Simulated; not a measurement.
# What r²SCAN and CCSD(T) cost for C4H9NOS

C4H9NOS (SMILES NC(=O)CCCS) has 16 atoms, and is taken here as neutral and with spin multiplicity 1. A run at the CCSD(T)/def2-SVP level (147 basis functions) finished in 33 s, on 4 threads of an Arm Neoverse V1. Every run below took under a minute.

Neighbour distances include: C–S 1.84 Å, C–O 1.22 Å, C–N 1.36 Å, C–C 1.53 Å. Single points, run with an electronic-structure code. Each run used 4 threads of an Arm Neoverse V1.

| Method | Basis | Energy (hartree) | Correlation energy (hartree) | HOMO–LUMO gap (eV) | Dipole (D) | Wall time | Notes |
| --- | --- | --- | --- | --- | --- | --- | --- |
| PBE0 | def2-SVPD (222 functions) | −685.25992 | – | 7.07 | 3.22 | 6.3 s | also forces |
| MP2 | def2-TZVPP (354 functions) | −684.99847 | −1.29443 | – | – | 9.9 s | 11 frozen orbitals |
| CCSD(T) | def2-SVP (147 functions) | −684.37873 | −1.13965 | – | – | 33 s | 11 frozen orbitals |

No ratio to PBE0/def2-SVPD is drawn for MP2/def2-TZVPP or CCSD(T)/def2-SVP, since the runs differ in settings.

Another geometry was used too. Neighbour distances include: C–S 1.83 Å, C–O 1.21 Å, C–N 1.36 Å, C–C 1.52 to 1.53 Å. Single point, computed with an electronic-structure code. Settings: def2-SVP (147 functions); no search from other starts. r²SCAN-D4 took 2.1 s on 4 threads of an Arm Neoverse V1. Result: energy −685.50762 hartree.

The CCSD(T)/def2-SVP run was launched with `dft run input.yaml --threads 4 --pin off --max-ram 7830MiB --events-out events.jsonl --progress --plain --runs-dir runs`.

Times are wall-clock times, each measured once on a host shared with other jobs, which makes it rough. The times of the program are those of a development build of December 2026. Unless noted, its times include a search for a lower state from other starts. Results belong to these settings; their convergence is not shown here.
